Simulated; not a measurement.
# CH2F2Ga: results and run times by method

CH2F2Ga (SMILES [CH2]F.[F][Ga]) has 6 atoms, and is taken here as neutral and with spin multiplicity 2. A run at the r²SCAN-D4/def2-SVP level (84 basis functions) took 9.6 s, on 1 thread of an AMD EPYC (Zen 3). Every run below took under a minute.

Neighbour distances: Ga–F 1.83 Å, C–F 1.35 Å, C–H 1.07 Å. No bond of normal length joins CH2F and GaF, which come within 2.67 Å. Single points, computed with an electronic-structure code. Settings: unrestricted. Each one ran with 1 thread of an AMD EPYC (Zen 3).

| Method | Basis | Energy (hartree) | Wall time | Notes |
| --- | --- | --- | --- | --- |
| r²SCAN-D4 | def2-SVP (84 functions) | −2163.27313 | 9.6 s | no search from other starts |
| HF | STO-3G (35 functions) | −2135.53927 | 17 s |  |

No cost ratio is given, since the runs differ in settings. ⟨S²⟩ of the unrestricted determinant reaches 1.77, against 0.75 for a pure spin state.

The r²SCAN-D4/def2-SVP run was launched with `dft run input.yaml --threads 1 --pin off --max-ram 2610MiB --events-out events.jsonl --progress --plain --runs-dir runs`.

Each time is the wall time of a single run on a shared host, where other jobs can slow it. The program was a development build of December 2026, and later builds may differ in speed. Unless noted, its times include a search for a lower state from other starts. The results hold for the settings shown, and need not be converged.
